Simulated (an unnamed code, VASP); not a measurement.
How long does r²SCAN take for TiTaN3?

The system is a crystal of composition TiTaN3. A relaxation of cell and atoms at the r²SCAN+rVV10 level (10 atoms, 8×8×4 k mesh) finished in 1.8 min in the unnamed code, on 4 threads of an Arm Neoverse V1.

Starting cell: 10 atoms, space group Cmcm, edges of 4.986, 4.986 and 7.026 Å, angles of 90°, 90° and 146.1°, 9.74 Å³ per atom. Relaxation of cell and atoms, computed with the unnamed code. Further output: fields on a grid. Settings: plane waves to 500 eV with PAW; an 8×8×4 k mesh; no spin polarisation. r²SCAN+rVV10 took 1.8 min on 4 threads of an Arm Neoverse V1. Result: relaxed volume 9.83 Å³/atom, no gap.

The cell is the same as at the start above. Single point with forces and stress, computed with VASP 6.6.1. Settings: plane waves to 600 eV with PAW (N, Ta_pv, Ti_sv); an 8×8×4 k mesh; no spin polarisation; PBEsol. Result: no gap, pressure 0.5 GPa, largest force 0.065 eV/Å.

The r²SCAN+rVV10 run was launched with:
    dft run input.yaml --threads 4 --pin off --max-ram 4608MiB --backend cpu --events-out ev --progress --plain --runs-dir out

Each time is the wall time of a single run on a host shared with other jobs, which makes it rough. The unnamed code was a development build of December 2026, and later builds may differ in speed. Results belong to these settings; their convergence is not shown here.
